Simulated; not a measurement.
# What r²SCAN and HSE06 cost for MgBSi63

The system is a supercell of composition MgBSi63. A run at the HSE06 level (65 atoms, 1×1×1 shifted k mesh) finished in 20 s, on one NVIDIA GB200 GPU and 8 threads of an Arm Neoverse V2. Every run below took under a minute.

Cell: 65 atoms, edges of 10.866 Å, angles of 90°, 19.74 Å³ per atom. Single points with forces, populations and analysis of states, run with an electronic-structure code. Settings: a 1×1×1 shifted k mesh; spin-polarised; symmetry off. Each one ran with one NVIDIA GB200 GPU and 8 threads of an Arm Neoverse V2.

| Method | Basis | Gap (eV) | Largest force (eV/Å) | Net moment (μB) | Wall time |
| --- | --- | --- | --- | --- | --- |
| r²SCAN | PAW, 500 eV | 0.13 | 0.116 | 1.00 | 4.8 s |
| HSE06 | PAW, 420 eV | – | 0.086 | – | 20 s |

No ratio is drawn from the two times, since the runs differ in settings. At one k point in this cell, the results of HSE06 may be off.

The HSE06 run was launched with `dft run in.yaml --threads 8 --pin off --max-ram 118750MiB --runs-dir r --events-out ev --progress --plain --backend cuda --devices 0, --max-vram 170GiB`.

Each time is the wall time of a single run on a host shared with other jobs, which makes it rough. Other jobs may have used the GPU too. The times of the program are those of a development build of December 2026. With spin, its times can include a search for a lower state. Gaps lie between the cell's highest filled and lowest empty level on the k mesh. The results hold for the settings shown, and need not be converged.
